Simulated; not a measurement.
Timings for GaBH: PBE, CCSDTQ and more

GaBH has 3 atoms, and is taken here with a charge of +1 and with spin multiplicity 1. A run at the CCSDTQ/cc-pVDZ level (46 basis functions) finished in 51 s, on 1 thread of an Intel Xeon at 2.5 GHz. Every run below took under five minutes.

Neighbour distances: Ga–B 2.18 Å, B–H 1.20 Å. Single points, run with an electronic-structure code. Hardware for each run: 1 thread of an Intel Xeon at 2.5 GHz.

Method    Basis                     Energy (hartree)  Correlation energy (hartree)  Wall time  Notes
PBE       cc-pVDZ (46 functions)    −1949.52875       –                             42 s       unrestricted
r²SCAN    cc-pVDZ (46 functions)    −1949.82748       –                             84 s       unrestricted
HF        cc-pVDZ (46 functions)    −1948.13421       –                             21 s       unrestricted
B3LYP     cc-pVDZ (46 functions)    −1949.92730       –                             18 s       unrestricted
PBE0      cc-pVDZ (46 functions)    −1949.57269       –                             2.1 s
ωB97M-V   cc-pVDZ (46 functions)    −1949.75681       –                             13 s       unrestricted
B2PLYP    cc-pVDZ (46 functions)    −1949.42639       –                             37 s       15 frozen orbitals; unrestricted
CCSD(T)   cc-pVDZ (46 functions)    −1948.25333       −0.12402                      6.0 s      15 frozen orbitals
BCCD(T)   cc-pVDZ (46 functions)    −1948.25333       −0.12402                      3.8 s      15 frozen orbitals
CCSDT     def2-SVPD (66 functions)  −1948.01410       −0.12732                      50 s       15 frozen orbitals; also forces
CCSDT(Q)  cc-pVDZ (46 functions)    −1948.25411       −0.12480                      8.0 s      15 frozen orbitals
CCSDTQ    cc-pVDZ (46 functions)    −1948.25415       −0.12484                      51 s       15 frozen orbitals

On like hardware and at like settings, BCCD(T)/cc-pVDZ took about 1.8 times as long as PBE0/cc-pVDZ, and CCSDTQ/cc-pVDZ about 24 times. No ratio to PBE0/cc-pVDZ is drawn for B2PLYP/cc-pVDZ, CCSD(T)/cc-pVDZ or CCSDT/def2-SVPD, because of different settings or possibly different loads on the hosts. ⟨S²⟩ of the unrestricted determinant reaches 0.54, against 0.00 for a pure spin state. CCSDTQ/cc-pVDZ lies 0.82 millihartree below CCSD(T)/cc-pVDZ. A busy host probably lengthened the runs of HF/cc-pVDZ and CCSD(T)/cc-pVDZ.

The CCSDTQ/cc-pVDZ run was launched with:
    dft run in.yaml --threads 1 --pin off --events-out ev --progress --plain --max-ram 2393MiB

Times are wall-clock times, each measured once on a shared host, where other jobs can slow it. The times of the program are those of a development build of December 2026. Unless noted, its times include a search for a lower state from other starts. The results hold for the settings shown, and need not be converged.
